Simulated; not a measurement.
# Timings for Hg3Cd2Se5: PBE and r²SCAN

The system is a crystal of composition Hg3Cd2Se5. A run at the r²SCAN level (10 atoms, 12×12×12 k mesh) took 14 min, on 4 threads of an AMD EPYC 7R43 (Zen 3).

Cell: 10 atoms, space group I-4m2, edges of 15.882 Å, angles of 164°, 164° and 22.6°, 30.29 Å³ per atom. Single points with forces and stress, run with an electronic-structure code. Settings: no spin polarisation.
- PBE (plane waves to 420 eV with PAW; 6×6×6 mesh): 37 s on 4 threads of an Arm Neoverse N1; no gap, pressure 0.0 GPa, largest force 0.002 eV/Å
- r²SCAN (plane waves to 500 eV with PAW; 12×12×12 mesh; also bands on a path, DOS, Bader charges, populations and fields on a grid): 14 min on 4 threads of an AMD EPYC 7R43 (Zen 3); no gap, pressure −1.6 GPa, largest force 0.014 eV/Å

No cost ratio is given, since the runs differ in hardware and settings.

The r²SCAN run was launched with `dft run input.yaml --threads 4 --pin off --max-ram 8192MiB --backend cpu --events-out ev --progress --plain --runs-dir out`.

Times are wall-clock times, each measured once on a host shared with other jobs, which makes it rough. The program was a development build of December 2026, and later builds may differ in speed. The results hold for the settings shown, and need not be converged.
